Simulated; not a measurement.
# The cost of calculations on C3H6FIn

C3H6FIn (SMILES C=[C](F)[InH][CH3]) has 11 atoms, and is taken here as neutral and with spin multiplicity 1. A run at the CCSD(T)/def2-TZVPP level (258 basis functions) needed 5.4 min, on 4 threads of an Arm Neoverse V2.

Neighbour distances include: In–C 2.14 to 2.16 Å, C–F 1.36 Å, C–C 1.33 Å, In–H 1.73 Å. Single points, run with an electronic-structure code. Settings: core potential. Each run used 4 threads of an Arm Neoverse V2.

| Method | Basis | Energy (hartree) | Correlation energy (hartree) | HOMO–LUMO gap (eV) | Dipole (D) | Wall time | Notes |
| --- | --- | --- | --- | --- | --- | --- | --- |
| LDA | def2-TZVPP (258 functions) | −405.87222 | – | 3.84 | – | 1.4 s |  |
| BLYP-D4 | def2-TZVPP (258 functions) | −407.84589 | – | 3.78 | – | 2.8 s |  |
| B97M-V | def2-TZVPP (258 functions) | −407.91012 | – | 4.15 | – | 11 s |  |
| r²SCAN-D4 | def2-TZVPP (258 functions) | −407.89773 | – | 4.33 | 1.15 | 6.0 s | also forces |
| HSE06-D4 | def2-TZVPP (258 functions) | −407.68998 | – | 5.05 | – | 3.5 s |  |
| LC-ωPBE | def2-TZVPP (258 functions) | −407.83704 | – | 10.46 | – | 2.9 s |  |
| PBE0-D4 | def2-TZVPP (258 functions) | −407.70300 | – | 5.82 | – | 3.5 s |  |
| B2PLYP | def2-TZVPP (258 functions) | −407.56151 | – | – | – | 7.0 s | 8 frozen orbitals |
| MP2 | def2-QZVPP (490 functions) | −407.06928 | −1.28259 | – | – | 26 s | 8 frozen orbitals |
| RPA@PBE | def2-TZVPP (258 functions) | −407.33365 | −1.62385 | – | – | 8.0 s | 8 frozen orbitals |
| CCSD(T) | def2-TZVPP (258 functions) | −406.88240 | −1.10682 | – | – | 5.4 min | 8 frozen orbitals |

At the same numerical settings on the same kind of machine, B2PLYP/def2-TZVPP took about 5.0 times as long as LDA/def2-TZVPP, RPA@PBE/def2-TZVPP about 5.7 times and CCSD(T)/def2-TZVPP about 230 times. No ratio to LDA/def2-TZVPP is drawn for r²SCAN-D4/def2-TZVPP or MP2/def2-QZVPP, since the runs differ in settings.

The CCSD(T)/def2-TZVPP run was launched with `dft run in.yaml --threads 4 --pin off --events-out ev --progress --plain --max-ram 10444MiB`.

Times are wall-clock times, each measured once on a shared host, where other jobs can slow it. The program was a development build of December 2026, and later builds may differ in speed. Unless noted, its times include a search for a lower state from other starts. Results belong to these settings; their convergence is not shown here.
